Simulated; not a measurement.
# What PBE and r²SCAN cost for Ag4Al4

The system is a slab of composition Ag4Al4. A run at the r²SCAN level (8 atoms, 12×12×1 k mesh) took 13 s, on 1 thread of an AMD EPYC 9R45 (Zen 5). Every run below took under a minute.

Cell: 8 atoms, edges of 2.965, 2.965 and 30.697 Å, angles of 90°, 90° and 120°. Single points with forces and stress, computed with an electronic-structure code. Settings: a 12×12×1 k mesh; no spin polarisation. Each one ran with 1 thread of an AMD EPYC 9R45 (Zen 5).
- LDA (plane waves to 420 eV with PAW; also fields on a grid): 9.4 s; no gap, largest force 0.302 eV/Å
- PBE (plane waves to 420 eV with PAW; also fields on a grid): 9.0 s; no gap, largest force 0.273 eV/Å
- r²SCAN (plane waves to 500 eV with PAW): 13 s; no gap, largest force 0.269 eV/Å

No ratio to PBE is drawn for r²SCAN, since the runs differ in settings.

The r²SCAN run was launched with `dft run input.yaml --threads 1 --pin off --max-ram 3072MiB --backend cpu --events-out ev --progress --plain --runs-dir out`.

Each time is the wall time of a single run on a shared host, where other jobs can slow it. The times of the program are those of a development build of December 2026. The results hold for the settings shown, and need not be converged.
